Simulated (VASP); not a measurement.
# Timings for CdC3: PBE and r²SCAN

The system is a crystal of composition CdC3. A run at the r²SCAN level (8 atoms, 8×8×8 k mesh) finished in 6.0 min in VASP, with 1 MPI rank on an AMD EPYC (Zen 5). Every run below took under ten minutes.

Cell: 8 atoms, space group Pm-3n, edges of 4.448 Å, angles of 90°, 11.00 Å³ per atom. Single points, run with VASP 6.6.1. Settings: an 8×8×8 k mesh; no spin polarisation.

| Method | Basis | Gap (eV) | Pressure (GPa) | Wall time | Hardware |
| --- | --- | --- | --- | --- | --- |
| PBE | PAW (C, Cd), 600 eV | none | 1.0 | 72 s | 1 MPI rank, Intel Xeon |
| r²SCAN | PAW (C, Cd), 660 eV | none | −0.1 | 6.0 min | 1 MPI rank, AMD EPYC (Zen 5) |

No ratio is drawn from the two times, since the runs differ in hardware and settings. The time of r²SCAN includes a first step with PBE, which took 86 s.

Each step of the r²SCAN run was launched with `mpirun -np 1 vasp_std > vasp.out`.

Each time is the wall time of a single run on a shared host, where other jobs can slow it. The results hold for the settings shown, and need not be converged.
